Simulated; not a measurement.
# What PBE and CCSD(T) cost for CHOSi

CHOSi has 4 atoms, and is taken here as neutral and with spin multiplicity 4, which need not be its ground state. A run at the CCSD(T)/def2-QZVPP level (214 basis functions) needed 4.6 min, on 4 threads of an Arm Neoverse V2. Every run below took under five minutes.

Neighbour distances: Si–O 1.70 Å, C–O 1.27 Å, Si–H 1.50 Å. Single points, run with an electronic-structure code. Settings: unrestricted.

| Method | Basis | Energy (hartree) | Correlation energy (hartree) | Wall time | Hardware | Notes |
| --- | --- | --- | --- | --- | --- | --- |
| PBE | cc-pVDZ (51 functions) | −402.92617 | – | 2.6 s | 1 thread, Arm Neoverse V2 |  |
| r²SCAN | cc-pVDZ (51 functions) | −403.12020 | – | 7.5 s | 1 thread, Arm Neoverse V2 |  |
| HF | cc-pVDZ (51 functions) | −402.08152 | – | 0.96 s | 1 thread, Arm Neoverse V2 |  |
| B3LYP | cc-pVDZ (51 functions) | −403.21851 | – | 1.9 s | 1 thread, Arm Neoverse V2 |  |
| PBE0 | cc-pVDZ (51 functions) | −402.95172 | – | 1.9 s | 1 thread, Arm Neoverse V2 |  |
| ωB97M-V | cc-pVDZ (51 functions) | −403.14059 | – | 9.5 s | 1 thread, Arm Neoverse V2 |  |
| B2PLYP | cc-pVDZ (51 functions) | −402.97098 | – | 4.2 s | 1 thread, Arm Neoverse V2 | 7 frozen orbitals |
| RPA@PBE | cc-pVDZ (51 functions) | −402.60608 | −0.57346 | 4.6 s | 1 thread, Arm Neoverse V2 | 7 frozen orbitals |
| CCSD(T) | cc-pVDZ (51 functions) | −402.44731 | −0.36579 | 8.0 s | 1 thread, Arm Neoverse V2 | 7 frozen orbitals |
| CCSD(T) | cc-pVTZ (108 functions) | −402.58941 | −0.45514 | 22 s | 1 × NVIDIA H100 + 2 threads, AMD EPYC 7R13 (Zen 3) | 7 frozen orbitals; also forces |
| CCSD(T) | def2-QZVPP (214 functions) | −402.63458 | −0.48383 | 4.6 min | 4 threads, Arm Neoverse V2 | 7 frozen orbitals |
| BCCD(T) | cc-pVDZ (51 functions) | −402.44755 | −0.36603 | 8.5 s | 1 thread, Arm Neoverse V2 | 7 frozen orbitals |
| CCSDT(Q) | cc-pVDZ (51 functions) | −402.44967 | −0.36814 | 85 s | 1 thread, Arm Neoverse V2 | 7 frozen orbitals |
| CCSDTQ | STO-3G (20 functions) | −397.35398 | −0.12882 | 60 s | 1 thread, Arm Neoverse V2 | 7 frozen orbitals |

No ratio to PBE/cc-pVDZ is drawn for the higher levels, because of different hardware or settings or searches for a lower state. CCSDT(Q)/cc-pVDZ lies 2.36 millihartree below CCSD(T)/cc-pVDZ.

The CCSD(T)/def2-QZVPP run was launched with `dft run in.yaml --threads 4 --pin off --events-out ev --progress --plain --max-ram 9574MiB`.

Times are wall-clock times, each measured once on a host shared with other jobs, which makes it rough. Other jobs may have used the GPU too. The program was a development build of December 2026, and later builds may differ in speed. Unless noted, its times include a search for a lower state from other starts. The results hold for the settings shown, and need not be converged.
